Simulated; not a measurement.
# What PBE and PBE-QIDH cost for Be8O8

Be8O8 has 16 atoms, and is taken here with a charge of +1 and with spin multiplicity 2. A run at the PBE-QIDH/def2-TZVP level (400 basis functions) needed 3.0 min, on 4 threads of an Arm Neoverse V1, building on an earlier run.

Neighbour distances: Be–O 1.54 to 1.66 Å, Be–Be 2.05 to 2.11 Å. Single points, run with an electronic-structure code. Settings: def2-TZVP (400 functions); unrestricted; no search from other starts. Each one ran with 4 threads of an Arm Neoverse V1.

| Method | Energy (hartree) | Wall time | Notes |
| --- | --- | --- | --- |
| PBE-D4 | −719.95840 | 62 s | started from an earlier run |
| PBE0-D4 | −719.96274 | 3.8 min |  |
| PBE-QIDH | −719.87065 | 3.0 min | 8 frozen orbitals; started from an earlier run |

No ratio to PBE-D4 is drawn for PBE0-D4 or PBE-QIDH, because of different settings or a start from an earlier run.

The PBE-QIDH run was launched with `dft run in.yaml --threads 4 --pin off --events-out ev --progress --plain --max-ram 6963MiB`.

Times are wall-clock times, each measured once on a host shared with other jobs, which makes it rough. The program was a development build of December 2026, and later builds may differ in speed. The results hold for the settings shown, and need not be converged.
